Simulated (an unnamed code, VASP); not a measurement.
# Ga2Al6N8: results and run times by method

The system is an interface cell of composition Ga2Al6N8. A run at the HSE06 level (16 atoms, 3×4×1 k mesh) finished in 25 min in VASP, with 1 MPI rank on an AMD EPYC (Zen 5).

Cell: 16 atoms, edges of 5.186, 3.183 and 10.700 Å, angles of 90°. Single points with forces and stress, computed with VASP 6.6.1. Settings: plane waves to 520 eV with PAW (Al, Ga_d, N); no spin polarisation.

| Method | k mesh | Gap (eV) | Largest force (eV/Å) | Wall time | Hardware | Notes |
| --- | --- | --- | --- | --- | --- | --- |
| PBEsol | 4×6×2 | 3.12 | 0.011 | 3.4 min | 1 MPI rank, Intel Xeon |  |
| HSE06 | 3×4×1 | 4.48 | 0.083 | 25 min | 1 MPI rank, AMD EPYC (Zen 5) | PRECFOCK = Fast; also fields on a grid |

No cost ratio is given, since the runs differ in hardware and settings. The time of HSE06 includes a first step with PBE, which took 44 s.

Another structure of this composition: 16 atoms, edges of 3.096, 3.096 and 17.747 Å, angles of 90°. Single point with forces, populations and analysis of states, run with the unnamed code. Settings: plane waves to 420 eV with PAW; a 4×4×1 k mesh; no spin polarisation. HSE06 result: gap 4.17 eV, largest force 0.070 eV/Å.

Each step of the HSE06 (VASP) run was launched with `mpirun -np 1 vasp_std > vasp.out`.

Times are wall-clock times, each measured once on a host shared with other jobs, which makes it rough. Gaps lie between the cell's highest filled and lowest empty level on the k mesh. The results hold for the settings shown, and need not be converged.
